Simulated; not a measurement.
# Timings for C3H6FIn: HF and r²SCAN

C3H6FIn (SMILES C[C-](C)[In+][F]) has 11 atoms, and is taken here as neutral and with spin multiplicity 1. A run at the r²SCAN-D4/def2-SVP level (112 basis functions) took 6.3 s, on 2 threads of an AMD EPYC (Zen 3). Every run below took under ten seconds.

Neighbour distances: In–F 2.12 Å, In–C 2.64 Å, C–C 1.46 Å, C–H 1.09 to 1.10 Å. Single points, computed with an electronic-structure code. Each run used 2 threads of an AMD EPYC (Zen 3).

| Method | Basis | Energy (hartree) | Wall time | Notes |
| --- | --- | --- | --- | --- |
| r²SCAN-D4 | def2-SVP (112 functions) | −407.63649 | 6.3 s | no search from other starts; core potential |
| HF | STO-3G (53 functions) | −5896.44028 | 2.6 s |  |

No cost ratio is given, since the runs differ in settings.

The r²SCAN-D4/def2-SVP run was launched with `dft run input.yaml --threads 2 --pin off --max-ram 4350MiB --events-out events.jsonl --progress --plain --runs-dir runs`.

Each time is the wall time of a single run on a host shared with other jobs, which makes it rough. The program was a development build of December 2026, and later builds may differ in speed. Unless noted, its times include a search for a lower state from other starts. Results belong to these settings; their convergence is not shown here.
